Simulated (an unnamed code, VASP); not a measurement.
# Timings for KZn: PBEsol and r²SCAN

The system is a crystal of composition KZn. A relaxation of cell and atoms at the r²SCAN level (4 atoms, 8×8×8 k mesh) finished in 27 min in VASP, with 1 MPI rank on an AMD EPYC (Zen 5).

Starting cell: 4 atoms, space group Fd-3m, edges of 5.582 Å, angles of 60°, 30.75 Å³ per atom. Relaxation of cell and atoms, run with VASP 6.6.1. Settings: plane waves to 550 eV with PAW (K_sv, Zn); an 8×8×8 k mesh; no spin polarisation. r²SCAN took 27 min with 1 MPI rank on an AMD EPYC (Zen 5). Result: relaxed volume 30.35 Å³/atom, no gap.

The time of r²SCAN includes a first relaxation with PBE, which took 6.5 min.

Starting cell: 4 atoms, space group Fd-3m, edges of 6.161 Å, angles of 60°, 41.34 Å³ per atom. Relaxation of cell and atoms, run with the unnamed code. Further output: fields on a grid. Settings: plane waves to 420 eV with PAW; a 7×7×7 k mesh; no spin polarisation. PBEsol result: relaxed volume 29.41 Å³/atom, no gap.

Each step of the r²SCAN run was launched with `mpirun -np 1 vasp_std > vasp.out`.

Times are wall-clock times, each measured once on a shared host, where other jobs can slow it. The results hold for the settings shown, and need not be converged.
